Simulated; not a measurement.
# What HF and r²SCAN cost for C2H3Zn

C2H3Zn has 6 atoms, and is taken here as neutral and with spin multiplicity 2. A run at the r²SCAN-D4/def2-SVP level (74 basis functions) took 3.9 s, on 1 thread of an Arm Neoverse V2. Every run below took under a minute.

Neighbour distances: C–C 1.28 Å, C–H 1.07 to 1.17 Å. No bond of normal length joins C2H3 and Zn, which come within 1.94 Å. Single points, run with an electronic-structure code. Settings: unrestricted. Each run used 1 thread of an Arm Neoverse V2.

| Method | Basis | Energy (hartree) | Wall time | Notes |
| --- | --- | --- | --- | --- |
| r²SCAN-D4 | def2-SVP (74 functions) | −1856.88985 | 3.9 s | no search from other starts |
| HF | STO-3G (31 functions) | −1833.83192 | 12 s |  |

No ratio is drawn from the two times, since the runs differ in settings. ⟨S²⟩ of the unrestricted determinant reaches 3.09, against 0.75 for a pure spin state.

The r²SCAN-D4/def2-SVP run was launched with `dft run input.yaml --threads 1 --pin off --max-ram 2610MiB --events-out events.jsonl --progress --plain --runs-dir runs`.

Times are wall-clock times, each measured once on a shared host, where other jobs can slow it. The times of the program are those of a development build of December 2026. Unless noted, its times include a search for a lower state from other starts. Results belong to these settings; their convergence is not shown here.
